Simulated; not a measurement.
# Si2H8SO: results and run times by method

Si2H8SO has 12 atoms, and is taken here as neutral and with spin multiplicity 1. A run at the CCSD(T)/def2-TZVPP level (269 basis functions) took 2.4 min, on 4 threads of an Arm Neoverse V2. Every run below took under five minutes.

Neighbour distances include: Si–S 2.13 Å, Si–O 1.65 Å, S–H 1.34 Å, Si–H 1.48 to 1.49 Å. No bond of normal length joins SiH4O and SiH4S, which come within 2.45 Å. The geometry need not be a minimum. Single points, computed with an electronic-structure code. Hardware for each run: 4 threads of an Arm Neoverse V2.

| Method | Basis | Energy (hartree) | Correlation energy (hartree) | HOMO–LUMO gap (eV) | Wall time | Notes |
| --- | --- | --- | --- | --- | --- | --- |
| BLYP-D4 | def2-TZVPP (269 functions) | −1057.30756 | – | – | 3.6 s |  |
| PBE-D4 | def2-TZVPP (269 functions) | −1056.76232 | – | – | 3.9 s |  |
| B97M-V | def2-TZVPP (269 functions) | −1057.05439 | – | – | 10 s |  |
| r²SCAN-D4 | def2-TZVPP (269 functions) | −1057.20653 | – | – | 5.5 s |  |
| HF | STO-3G (40 functions) | −1042.86913 | – | – | 0.10 s |  |
| B3LYP-D4 | def2-TZVPP (269 functions) | −1057.41267 | – | – | 4.2 s |  |
| PBE0-D4 | def2-TZVPP (269 functions) | −1056.86064 | – | 7.38 | 6.0 s |  |
| ωB97M-V | def2-TZVPP (269 functions) | −1057.21665 | – | – | 10 s |  |
| B2PLYP | def2-TZVPP (269 functions) | −1056.90312 | – | – | 7.5 s | 16 frozen orbitals |
| MP2 | def2-QZVPP (507 functions) | −1055.82930 | −0.74934 | – | 35 s | 16 frozen orbitals |
| RPA@PBE | def2-TZVPP (269 functions) | −1056.22046 | −1.23564 | – | 7.0 s | 16 frozen orbitals |
| CCSD(T) | def2-TZVPP (269 functions) | −1055.83101 | −0.78504 | – | 2.4 min | 16 frozen orbitals |

At the same numerical settings on the same kind of machine, B2PLYP/def2-TZVPP took about 1.9 times as long as PBE-D4/def2-TZVPP, RPA@PBE/def2-TZVPP about 1.8 times and CCSD(T)/def2-TZVPP about 37 times. No ratio to PBE-D4/def2-TZVPP is drawn for MP2/def2-QZVPP, since the runs differ in settings.

The CCSD(T)/def2-TZVPP run was launched with `dft run in.yaml --threads 4 --pin off --events-out ev --progress --plain --max-ram 9574MiB`.

Each time is the wall time of a single run on a shared host, where other jobs can slow it. The times of the program are those of a development build of December 2026. Unless noted, its times include a search for a lower state from other starts. Results belong to these settings; their convergence is not shown here.
